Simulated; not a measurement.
InSiOBrF at 2 levels of theory: results, times and hardware

InSiOBrF (SMILES [F][In]([Br])[O][Si]) has 5 atoms, and is taken here as neutral and with spin multiplicity 2. A run at the r²SCAN-D4/def2-SVP level (104 basis functions) took 3.9 s, on 2 threads of an Intel Xeon Platinum 8259CL (Cascade Lake). Every run below took under ten seconds.

Neighbour distances: In–Br 2.64 Å, In–F 2.14 Å, In–O 2.45 Å, Si–O 1.51 Å. Single points, run with an electronic-structure code. Settings: unrestricted. Each run used 2 threads of an Intel Xeon Platinum 8259CL (Cascade Lake).

Method     Basis                     Energy (hartree)  Wall time  Notes
r²SCAN-D4  def2-SVP (104 functions)  −3228.35392       3.9 s      no search from other starts; core potential
HF         STO-3G (64 functions)     −8685.05994       4.5 s

No cost ratio is given, since the runs differ in settings.

The r²SCAN-D4/def2-SVP run was launched with:
    dft run input.yaml --threads 2 --pin off --max-ram 4350MiB --events-out events.jsonl --progress --plain --runs-dir runs

Times are wall-clock times, each measured once on a host shared with other jobs, which makes it rough. The times of the program are those of a development build of December 2026. Unless noted, its times include a search for a lower state from other starts. The results hold for the settings shown, and need not be converged.
